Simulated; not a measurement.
How long does CCSD(T) take for Li3PS4?

Li3PS4 has 8 atoms, and is taken here as neutral and with spin multiplicity 1. A run at the CCSD(T)/def2-TZVP level (227 basis functions) finished in 3.7 min, on 4 threads of an Arm Neoverse N1, building on an earlier run.

Neighbour distances: S–S 2.15 Å, P–S 2.00 to 2.28 Å, Li–S 2.12 to 2.50 Å, Li–Li 2.89 Å. Single points, computed with an electronic-structure code. Settings: def2-TZVP (227 functions); no search from other starts; started from an earlier run. Each one ran with 4 threads of an Arm Neoverse N1.

Method     Energy (hartree)  Correlation energy (hartree)  HOMO–LUMO gap (eV)  Dipole (D)  Wall time  Notes
LDA        −1949.88855       –                             2.16                –           2.7 s
PBE-D4     −1956.11375       –                             2.20                7.59        6.0 s      also forces
B97M-V     −1956.57951       –                             2.53                –           23 s
r²SCAN-D4  −1956.85684       –                             2.47                –           13 s
PBE0-D4    −1956.26795       –                             4.08                –           9.0 s
CCSD(T)    −1954.57204       −1.07453                      –                   –           3.7 min    25 frozen orbitals

No ratio to PBE-D4 is drawn for the higher levels, since the runs differ in settings.

The CCSD(T) run was launched with:
    dft run in.yaml --threads 4 --pin off --events-out ev --progress --plain --max-ram 8704MiB

Times are wall-clock times, each measured once on a shared host, where other jobs can slow it. The times of the program are those of a development build of December 2026. Results belong to these settings; their convergence is not shown here.
